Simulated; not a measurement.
# BaYb2NbRh3 at 2 levels of theory: results, times and hardware

The system is a crystal of composition BaYb2NbRh3. A run at the r²SCAN level (7 atoms, 6×6×6 k mesh) finished in 63 s, on 1 thread of an Arm Neoverse V2. Every run below took under five minutes.

Cell: 7 atoms, space group R-3m, edges of 6.423 Å, angles of 52.5°, 22.07 Å³ per atom. Single points with forces and stress, run with an electronic-structure code. Settings: a 6×6×6 k mesh; no spin polarisation. Each one ran with 1 thread of an Arm Neoverse V2.

| Method | Basis | Gap (eV) | Pressure (GPa) | Largest force (eV/Å) | Wall time | Notes |
| --- | --- | --- | --- | --- | --- | --- |
| PBE | PAW, 420 eV | none | 0.0 | 0.003 | 1.9 min | also bands on a path, DOS, Bader charges, populations and fields on a grid |
| r²SCAN | PAW, 500 eV | none | −2.1 | 0.346 | 63 s |  |

No ratio is drawn from the two times, since the runs differ in settings.

The r²SCAN run was launched with `dft run input.yaml --threads 1 --pin off --max-ram 2560MiB --backend cpu --events-out ev --progress --plain --runs-dir out`.

Each time is the wall time of a single run on a host shared with other jobs, which makes it rough. The program was a development build of December 2026, and later builds may differ in speed. Results belong to these settings; their convergence is not shown here.
